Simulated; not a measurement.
How long does B3LYP take for SiN3H8OCl?

SiN3H8OCl has 14 atoms, and is taken here as neutral and with spin multiplicity 1. A geometry optimisation at the B3LYP/def2-SVP level (132 basis functions) finished in 89 s, on 4 threads of an Intel Xeon Platinum 8488C (Sapphire Rapids).

Neighbour distances at the start include: Si–O 1.69 Å, Si–N 1.72 to 1.73 Å, Cl–H 1.34 Å, O–H 0.97 Å. No bond of normal length joins SiN3H7O and HCl, which come within 2.20 Å. Geometry optimisation, run with an electronic-structure code. Settings: def2-SVP (132 functions). B3LYP took 89 s on 4 threads of an Intel Xeon Platinum 8488C (Sapphire Rapids). Result: energy −993.75459 hartree, dipole 3.86 D.

Neighbour distances at the start include: Si–O 1.69 Å, Si–N 1.73 to 1.75 Å, Cl–H 1.36 Å, O–H 0.97 Å. No bond of normal length joins SiN3H7O and HCl, which come within 2.10 Å. Geometry optimisation, computed with an electronic-structure code. Settings: def2-SVP (132 functions). PBE-D4 took 28 s on 4 threads of an Arm Neoverse V1. Result: energy −993.11307 hartree, dipole 5.72 D.

The B3LYP run was launched with:
    dft run input.yaml --threads 4 --pin off --max-ram 5120MiB --backend cpu --events-out ev --progress --plain --runs-dir out

Each time is the wall time of a single run on a host shared with other jobs, which makes it rough. The program was a development build of December 2026, and later builds may differ in speed. Unless noted, its times include a search for a lower state from other starts. The results hold for the settings shown, and need not be converged.
